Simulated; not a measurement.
The cost of calculations on CH2FSiZn

CH2FSiZn has 6 atoms, and is taken here as neutral and with spin multiplicity 2. A run at the r²SCAN-D4/def2-SVP level (87 basis functions) took 3.6 s, on 2 threads of an Intel Xeon at 2.7 GHz. Every run below took under a minute.

Neighbour distances include: Zn–Si 2.42 Å, Si–C 1.81 Å, C–F 1.41 Å, Si–H 1.49 Å. Single points, run with an electronic-structure code. Settings: unrestricted. Hardware for each run: 2 threads of an Intel Xeon at 2.7 GHz.

Method     Basis                    Energy (hartree)  Wall time  Notes
r²SCAN-D4  def2-SVP (87 functions)  −2207.36522       3.6 s      no search from other starts
HF         STO-3G (39 functions)    −2179.58438       12 s

No cost ratio is given, since the runs differ in settings. ⟨S²⟩ of the unrestricted determinant reaches 2.47, against 0.75 for a pure spin state.

The r²SCAN-D4/def2-SVP run was launched with:
    dft run input.yaml --threads 2 --pin off --max-ram 4350MiB --events-out events.jsonl --progress --plain --runs-dir runs

Times are wall-clock times, each measured once on a host shared with other jobs, which makes it rough. The times of the program are those of a development build of December 2026. Unless noted, its times include a search for a lower state from other starts. The results hold for the settings shown, and need not be converged.
